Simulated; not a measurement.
The cost of calculations on AsHF2

AsHF2 has 4 atoms, and is taken here with a charge of +1 and with spin multiplicity 2. A run at the CCSDT(Q)/cc-pVDZ level (60 basis functions) took 36 s, on one NVIDIA H100 GPU and 2 threads of an AMD EPYC 7R13 (Zen 3).

Neighbour distances: As–F 1.79 Å, As–H 1.51 Å. Single points, run with an electronic-structure code. Settings: cc-pVDZ (60 functions); unrestricted.

Method    Energy (hartree)  Correlation energy (hartree)  Wall time  Hardware                                            Notes
LDA       −2431.14948       –                             1.1 s      1 thread, AMD EPYC 7R13 (Zen 3)
PBE       −2435.20569       –                             2.2 s      1 thread, AMD EPYC 7R13 (Zen 3)
r²SCAN    −2435.62217       –                             6.0 s      1 thread, AMD EPYC 7R13 (Zen 3)                     also forces
HF        −2433.20396       –                             3.4 s      1 thread, AMD EPYC 7R13 (Zen 3)
B3LYP     −2435.75107       –                             1.9 s      1 thread, AMD EPYC 7R13 (Zen 3)
PBE0      −2435.24674       –                             2.2 s      1 thread, AMD EPYC 7R13 (Zen 3)                     also forces
ωB97M-V   −2435.53186       –                             9.0 s      1 thread, AMD EPYC 7R13 (Zen 3)                     also forces
B2PLYP    −2435.14895       –                             4.9 s      1 thread, AMD EPYC 7R13 (Zen 3)                     16 frozen orbitals
RPA@PBE   −2433.90759       −0.77438                      3.9 s      1 thread, AMD EPYC 7R13 (Zen 3)                     16 frozen orbitals
CCSD(T)   −2433.71795       −0.51399                      16 s       1 thread, AMD EPYC 7R13 (Zen 3)                     16 frozen orbitals; also forces
CCSDT(Q)  −2433.72251       −0.51854                      36 s       1 × NVIDIA H100 + 2 threads, AMD EPYC 7R13 (Zen 3)  16 frozen orbitals

No ratio to PBE is drawn for the higher levels, because of different hardware or settings or searches for a lower state. CCSDT(Q) lies 4.56 millihartree below CCSD(T).

The CCSDT(Q) run was launched with:
    dft run in.yaml --threads 2 --pin off --events-out ev --progress --plain --max-ram 24576MiB --backend cuda --devices 0, --max-vram 18GiB

Each time is the wall time of a single run on a host shared with other jobs, which makes it rough. Other jobs may have used the GPU too. The times of the program are those of a development build of December 2026. Unless noted, its times include a search for a lower state from other starts. The results hold for the settings shown, and need not be converged.
